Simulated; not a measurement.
# What PBEsol and HSE06 cost for B31As32

The system is a supercell of composition B31As32. A run at the HSE06 level (63 atoms, 1×1×1 shifted k mesh) took 61 s, on one NVIDIA GB300 GPU and 8 threads of an Arm Neoverse V2.

Cell: 63 atoms, edges of 9.536 Å, angles of 90°, 13.76 Å³ per atom. Single point with forces, populations and analysis of states, run with an electronic-structure code. Settings: plane waves to 420 eV with PAW; a 1×1×1 shifted k mesh; spin-polarised; symmetry off. HSE06 took 61 s on one NVIDIA GB300 GPU and 8 threads of an Arm Neoverse V2. Result: largest force 0.323 eV/Å.

At one k point in this cell, the results of HSE06 may be off.

Starting cell: 63 atoms, edges of 9.536 Å, angles of 90°, 13.76 Å³ per atom. Its atoms' positions may differ from those above. Relaxation of the atoms, run with an electronic-structure code. Further output: populations. Settings: plane waves to 420 eV with PAW; a 1×1×1 shifted k mesh; spin-polarised; symmetry off. PBEsol took 8.5 s on one NVIDIA GB300 GPU and 8 threads of an Arm Neoverse V2. Result: gap 0.12 eV, net moment 1.00 μB.

The HSE06 run was launched with `dft run in.yaml --threads 8 --pin off --max-ram 118750MiB --runs-dir r --events-out ev --progress --plain --backend cuda --devices 0,`.

Times are wall-clock times, each measured once on a host shared with other jobs, which makes it rough. Other jobs may have used the GPU too. The program was a development build of December 2026, and later builds may differ in speed. With spin, its times can include a search for a lower state. Gaps lie between the cell's highest filled and lowest empty level on the k mesh. Results belong to these settings; their convergence is not shown here.
